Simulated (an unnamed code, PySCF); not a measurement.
# C6H3ClO2: results and run times by method

C6H3ClO2 (SMILES O=C1C=CC(=O)C(Cl)=C1) has 12 atoms, and is taken here as neutral and with spin multiplicity 1. A run at the CCSD(T)/def2-SVP level (145 basis functions) finished in 32 s in the unnamed code, on 4 threads of an Arm Neoverse V2.

Neighbour distances: C–Cl 1.71 Å, C–O 1.21 Å, C–C 1.33 to 1.49 Å, C–H 1.08 Å. NMR calculations, computed with PySCF 2.14.0 (with in-house routines). Settings: density fitting. Each one ran with 1 thread of an Arm Neoverse V1.

| Method | Basis | Mean C shielding (ppm) | Mean H shielding (ppm) | HOMO–LUMO gap (eV) | Notes |
| --- | --- | --- | --- | --- | --- |
| KT3 | ANO-RCC-VDZP (145 functions) | 43.4 | 25.09 | 2.07 | also field gradients and a triplet excitation |
| PBE0 | Sadlej pVTZ (251 functions) | 38.9 | 24.44 | 4.29 |  |

Another geometry was used too. Neighbour distances: C–Cl 1.72 Å, C–O 1.22 to 1.23 Å, C–C 1.35 to 1.51 Å, C–H 1.10 Å. Single points, run with the unnamed code. Hardware for each run: 4 threads of an Arm Neoverse V2.

| Method | Basis | Energy (hartree) | Correlation energy (hartree) | Wall time | Notes |
| --- | --- | --- | --- | --- | --- |
| MP2 | def2-TZVPP (332 functions) | −839.85457 | −1.56102 | 11 s | 13 frozen orbitals |
| CCSD(T) | def2-SVP (145 functions) | −839.04484 | −1.34838 | 32 s | 13 frozen orbitals |

No ratio is drawn from the two times, since the runs differ in settings.

Neighbour distances: C–Cl 1.71 Å, C–O 1.21 Å, C–C 1.33 to 1.49 Å, C–H 1.08 Å. Single point, run with the unnamed code. Settings: def2-SVP (145 functions); no search from other starts. r²SCAN-D4 took 1.7 s on 4 threads of an Arm Neoverse V2. Result: energy −840.39366 hartree.

The CCSD(T)/def2-SVP run was launched with `dft run input.yaml --threads 4 --pin off --max-ram 7830MiB --events-out events.jsonl --progress --plain --runs-dir runs`.

Times are wall-clock times, each measured once on a shared host, where other jobs can slow it. The unnamed code was a development build of December 2026, and later builds may differ in speed. Unless noted, its times include a search for a lower state from other starts. The results hold for the settings shown, and need not be converged.
